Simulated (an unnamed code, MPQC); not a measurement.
# How long does ωB97M-V take for CHSe?

CHSe (SMILES [CH-]=[Se]) has 3 atoms, and is taken here with a charge of −1 and with spin multiplicity 1. A geometry optimisation at the ωB97M-V/def2-TZVPD level (103 basis functions) finished in 86 s in the unnamed code, on 1 thread of an Arm Neoverse N1. Every run below took under five minutes.

Neighbour distances at the start: C–Se 1.85 Å, C–H 1.13 Å. Geometry optimisation, computed with the unnamed code. Settings: def2-TZVPD (103 functions). ωB97M-V took 86 s on 1 thread of an Arm Neoverse N1. Result: energy −2440.06205 hartree.

Another geometry was used too. Neighbour distances: C–Se 1.70 Å, C–H 1.08 Å. Single point, run with MPQC 2.3.1. Settings: cc-pVDZ (46 functions); unrestricted; started from an earlier run. PBE took 81 s on 1 thread of an Arm Neoverse V1. Result: energy −2439.71270 hartree.

The ωB97M-V/def2-TZVPD run was launched with `dft run input.yaml --threads 1 --pin off --max-ram 2560MiB --backend cpu --events-out ev --progress --plain --runs-dir out`.

Times are wall-clock times, each measured once on a shared host, where other jobs can slow it. The unnamed code was a development build of December 2026, and later builds may differ in speed. Unless noted, its times include a search for a lower state from other starts. The results hold for the settings shown, and need not be converged.
